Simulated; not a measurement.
CHBrClFO: results and run times by method

CHBrClFO (SMILES OC(F)(Cl)Br) has 6 atoms, and is taken here as neutral and with spin multiplicity 1. A run at the CCSD(T)/def2-TZVPP level (197 basis functions) finished in 1.7 min, on 4 threads of an Arm Neoverse V1.

Neighbour distances include: C–Br 1.93 Å, C–Cl 1.79 Å, C–F 1.35 Å, C–O 1.34 Å. Single points, run with an electronic-structure code. Each one ran with 4 threads of an Arm Neoverse V1.

Method      Basis                       Energy (hartree)  Correlation energy (hartree)  HOMO–LUMO gap (eV)  Dipole (D)  Wall time  Notes
LDA         def2-TZVPP (197 functions)  −3241.69093       –                             5.11                –           1.5 s
BLYP-D4     def2-TZVPP (197 functions)  −3248.23547       –                             5.08                –           1.7 s
B97M-V      def2-TZVPP (197 functions)  −3247.58923       –                             5.90                –           7.0 s
r²SCAN-D4   def2-TZVPP (197 functions)  −3248.09198       –                             5.66                1.68        4.3 s      also forces
HSE06-D4    def2-TZVPP (197 functions)  −3247.55862       –                             6.77                –           2.9 s
PBE0-D4     def2-TZVPP (197 functions)  −3247.57101       –                             7.56                –           2.5 s
r²SCAN0-D4  def2-TZVPP (197 functions)  −3248.05413       –                             7.86                –           4.8 s
PBE-QIDH    def2-TZVPP (197 functions)  −3247.14345       –                             –                   –           4.4 s      17 frozen orbitals
MP2         def2-QZVPP (360 functions)  −3246.33501       −1.50936                      –                   –           15 s       17 frozen orbitals
RPA@PBE     def2-TZVPP (197 functions)  −3246.37631       −1.68961                      –                   –           3.6 s      17 frozen orbitals
CCSD(T)     def2-TZVPP (197 functions)  −3245.93398       −1.17980                      –                   –           1.7 min    17 frozen orbitals

At the same numerical settings on the same kind of machine, PBE-QIDH/def2-TZVPP took about 3.0 times as long as LDA/def2-TZVPP, RPA@PBE/def2-TZVPP about 2.4 times and CCSD(T)/def2-TZVPP about 68 times. No ratio to LDA/def2-TZVPP is drawn for r²SCAN-D4/def2-TZVPP or MP2/def2-QZVPP, since the runs differ in settings.

The CCSD(T)/def2-TZVPP run was launched with:
    dft run in.yaml --threads 4 --pin off --events-out ev --progress --plain --max-ram 10444MiB

Times are wall-clock times, each measured once on a host shared with other jobs, which makes it rough. The times of the program are those of a development build of December 2026. Unless noted, its times include a search for a lower state from other starts. Results belong to these settings; their convergence is not shown here.
